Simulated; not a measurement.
# How long does B97 take for TaN2H5O2?

TaN2H5O2 has 10 atoms, and is taken here with a charge of +1 and with spin multiplicity 2. A run at the B97/def2-TZVP level (194 basis functions) took 25 s, on 4 threads of an Intel Xeon Platinum 8581C (Emerald Rapids). Every run below took under a minute.

Neighbour distances: Ta–O 1.92 Å, Ta–N 1.77 to 1.99 Å, O–H 0.96 Å, N–H 1.01 Å. Single point with forces, run with an electronic-structure code. Settings: def2-mTZVP (137 functions); unrestricted; density fitting; core potential. B97M-V took 17 s on 4 threads of an Intel Xeon Platinum 8581C (Emerald Rapids). Result: energy −319.83991 hartree.

Another geometry was used too. Neighbour distances include: Ta–O 1.64 to 2.58 Å, Ta–N 1.92 to 1.99 Å, Ta–H 2.45 to 2.49 Å, O–H 0.72 Å. The geometry need not be a minimum. Single point, computed with an electronic-structure code. Settings: def2-TZVP (194 functions); unrestricted; core potential. B97 took 25 s on 4 threads of an Intel Xeon Platinum 8581C (Emerald Rapids). Result: energy −319.51956 hartree.

The B97/def2-TZVP run was launched with `dft run in.yaml --threads 4 --pin off --events-out ev --progress --plain --max-ram 10444MiB`.

Each time is the wall time of a single run on a shared host, where other jobs can slow it. The program was a development build of December 2026, and later builds may differ in speed. Unless noted, its times include a search for a lower state from other starts. Results belong to these settings; their convergence is not shown here.
